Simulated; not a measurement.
# How long does CCSD(T) take for C2H6F2GeO2?

C2H6F2GeO2 (SMILES C[O][Ge]([F])([F])[O]C) has 13 atoms, and is taken here as neutral and with spin multiplicity 1. A run at the CCSD(T)/def2-TZVPP level (318 basis functions) finished in 18 s, on one NVIDIA H100 GPU and 2 threads of an AMD EPYC 7R13 (Zen 3). Every run below took under a minute.

Neighbour distances: Ge–F 1.71 Å, Ge–O 1.74 Å, C–O 1.42 Å, C–H 1.09 Å. Single points, computed with an electronic-structure code. Hardware for each run: one NVIDIA H100 GPU and 2 threads of an AMD EPYC 7R13 (Zen 3).

| Method | Basis | Energy (hartree) | Correlation energy (hartree) | HOMO–LUMO gap (eV) | Dipole (D) | Wall time | Notes |
| --- | --- | --- | --- | --- | --- | --- | --- |
| BLYP-D4 | def2-TZVPP (318 functions) | −2507.25298 | – | 5.47 | – | 5.5 s |  |
| revPBE-D4 | def2-TZVPP (318 functions) | −2506.97489 | – | 5.62 | – | 4.6 s |  |
| B97M-V | def2-TZVPP (318 functions) | −2506.75378 | – | 6.31 | – | 3.3 s |  |
| r²SCAN-D4 | def2-TZVPP (318 functions) | −2507.05190 | – | 6.27 | 3.05 | 7.0 s | also forces |
| HSE06-D4 | def2-TZVPP (318 functions) | −2506.53647 | – | 7.52 | – | 6.0 s |  |
| PBE0-D4 | def2-TZVPP (318 functions) | −2506.55547 | – | 8.31 | – | 2.6 s |  |
| r²SCAN0-D4 | def2-TZVPP (318 functions) | −2506.97465 | – | 8.81 | – | 4.7 s |  |
| B2PLYP | def2-TZVPP (318 functions) | −2506.62252 | – | – | – | 4.5 s | 15 frozen orbitals |
| MP2 | def2-QZVPP (611 functions) | −2505.50684 | −1.93406 | – | – | 9.5 s | 15 frozen orbitals |
| RPA@PBE | def2-TZVPP (318 functions) | −2505.80579 | −2.40372 | – | – | 9.0 s | 15 frozen orbitals |
| CCSD(T) | def2-TZVPP (318 functions) | −2505.14745 | −1.63817 | – | – | 18 s | 15 frozen orbitals |

No ratio to BLYP-D4/def2-TZVPP is drawn for the higher levels, because of different settings or a GPU on a shared host.

The CCSD(T)/def2-TZVPP run was launched with `dft run in.yaml --threads 2 --pin off --events-out ev --progress --plain --max-ram 32768MiB --backend cuda --devices 0, --max-vram 18GiB`.

Each time is the wall time of a single run on a host shared with other jobs, which makes it rough. Other jobs may have used the GPU too. The times of the program are those of a development build of December 2026. Unless noted, its times include a search for a lower state from other starts. The results hold for the settings shown, and need not be converged.
